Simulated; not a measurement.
# Timings for C4H8OSi2: r²SCAN, CCSD(T) and more

C4H8OSi2 (SMILES C=C[SiH]1C=C[SiH2]O1) has 15 atoms, and is taken here as neutral and with spin multiplicity 1. A run at the CCSD(T)/def2-SVP level (146 basis functions) needed 25 s, on 4 threads of an Arm Neoverse V1. Every run below took under a minute.

Neighbour distances include: Si–O 1.68 Å, Si–C 1.86 to 1.89 Å, C–C 1.34 to 1.35 Å, Si–H 1.49 Å. Single points, run with an electronic-structure code. Each run used 4 threads of an Arm Neoverse V1.

| Method | Basis | Energy (hartree) | Correlation energy (hartree) | HOMO–LUMO gap (eV) | Dipole (D) | Wall time | Notes |
| --- | --- | --- | --- | --- | --- | --- | --- |
| PBE0 | def2-SVPD (215 functions) | −810.63597 | – | 6.87 | 1.52 | 6.6 s | also forces |
| MP2 | def2-TZVPP (351 functions) | −810.14278 | −1.10121 | – | – | 11 s | 15 frozen orbitals |
| CCSD(T) | def2-SVP (146 functions) | −809.54988 | −0.99041 | – | – | 25 s | 15 frozen orbitals |

No ratio to PBE0/def2-SVPD is drawn for MP2/def2-TZVPP or CCSD(T)/def2-SVP, since the runs differ in settings.

Another geometry was used too. Neighbour distances include: Si–O 1.64 to 1.65 Å, Si–C 1.88 to 1.89 Å, C–C 1.32 to 1.33 Å, Si–H 1.46 Å. Single point, computed with an electronic-structure code. Settings: def2-SVP (146 functions); no search from other starts. r²SCAN-D4 took 2.4 s on 4 threads of an Arm Neoverse V1. Result: energy −810.94302 hartree.

The CCSD(T)/def2-SVP run was launched with `dft run input.yaml --threads 4 --pin off --max-ram 7830MiB --events-out events.jsonl --progress --plain --runs-dir runs`.

Each time is the wall time of a single run on a host shared with other jobs, which makes it rough. The program was a development build of December 2026, and later builds may differ in speed. Unless noted, its times include a search for a lower state from other starts. Results belong to these settings; their convergence is not shown here.
